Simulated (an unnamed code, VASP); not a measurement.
# How long does HSE06 take for HfSiO4?

The system is a crystal of composition HfSiO4. A run at the HSE06 level (6 atoms, 4×4×4 k mesh) took 37 s in the unnamed code, on one NVIDIA H100 GPU and 2 threads of an AMD EPYC 7R13 (Zen 3).

Cell: 6 atoms, space group P-4m2, edges of 3.286, 3.286 and 5.700 Å, angles of 90°, 10.26 Å³ per atom. Single points with forces, stress and bands on a path, computed with the unnamed code. Settings: no spin polarisation.

| Method | Basis | k mesh | Gap (eV) | Pressure (GPa) | Largest force (eV/Å) | Wall time | Hardware |
| --- | --- | --- | --- | --- | --- | --- | --- |
| PBE | PAW, 420 eV | 8×8×4 | 2.49 | 6.7 | 0.316 | 5.5 s | 2 threads, AMD EPYC 7R13 (Zen 3) |
| r²SCAN | PAW, 500 eV | 8×8×4 | 3.22 | 0.0 | 0.000 | 8.5 s | 2 threads, AMD EPYC 7R13 (Zen 3) |
| HSE06 | PAW, 420 eV | 4×4×4 | 4.22 | −0.5 | 0.060 | 37 s | 1 × NVIDIA H100 + 2 threads, AMD EPYC 7R13 (Zen 3) |
| PBE0 | PAW, 420 eV | 4×4×4 | 4.96 | −0.4 | 0.059 | 30 s | 1 × NVIDIA H100 + 2 threads, AMD EPYC 7R13 (Zen 3) |

No ratio to PBE is drawn for r²SCAN, HSE06 or PBE0, since the runs differ in hardware or settings.

Starting cell: 6 atoms, space group P-4m2, edges of 3.316, 3.316 and 5.769 Å, angles of 90°, 10.57 Å³ per atom. Relaxations of cell and atoms, run with VASP 6.6.1. Settings: plane waves to 600 eV with PAW (Hf_pv, O, Si); an 8×8×4 k mesh; no spin polarisation. Each one ran with 1 MPI rank on an Intel Xeon Platinum 8259CL (Cascade Lake).

| Method | Relaxed volume (Å³/atom) | Gap (eV) |
| --- | --- | --- |
| PBEsol | 9.84 | 2.22 |
| r²SCAN | 10.07 | 3.18 |

The cell relaxes to 10.07 Å³ per atom with r²SCAN, against 9.84 with PBEsol.

Each step of the r²SCAN (VASP) run was launched with `mpirun -np 1 vasp_std > vasp.out`.

Times are wall-clock times, each measured once on a shared host, where other jobs can slow it. Other jobs may have used the GPU too. The times of the unnamed code are those of a development build of December 2026. Gaps are read on the k mesh, which can miss the band edges. The results hold for the settings shown, and need not be converged.
